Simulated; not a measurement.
# Zr2TiC3: results and run times by method

The system is a crystal of composition Zr2TiC3. A run at the r²SCAN level (6 atoms, 12×12×6 k mesh) finished in 64 s, on 1 thread of an Intel Xeon 6975P-C (Granite Rapids). Every run below took under five minutes.

Cell: 6 atoms, space group P-3m1, edges of 3.253, 3.253 and 7.926 Å, angles of 90°, 90° and 120°, 12.11 Å³ per atom. Single points with forces, stress, bands on a path, DOS, Bader charges and populations, run with an electronic-structure code. Settings: a 12×12×6 k mesh; no spin polarisation. Each run used 1 thread of an Intel Xeon 6975P-C (Granite Rapids).
- PBE (plane waves to 420 eV with PAW): 43 s; no gap, pressure 0.0 GPa, largest force 0.009 eV/Å
- r²SCAN (plane waves to 500 eV with PAW; also fields on a grid): 64 s; no gap, pressure 0.0 GPa, largest force 0.033 eV/Å

No cost ratio is given, since the runs differ in settings.

The r²SCAN run was launched with `dft run input.yaml --threads 1 --pin off --max-ram 2560MiB --backend cpu --events-out ev --progress --plain --runs-dir out`.

Each time is the wall time of a single run on a shared host, where other jobs can slow it. The program was a development build of December 2026, and later builds may differ in speed. Results belong to these settings; their convergence is not shown here.
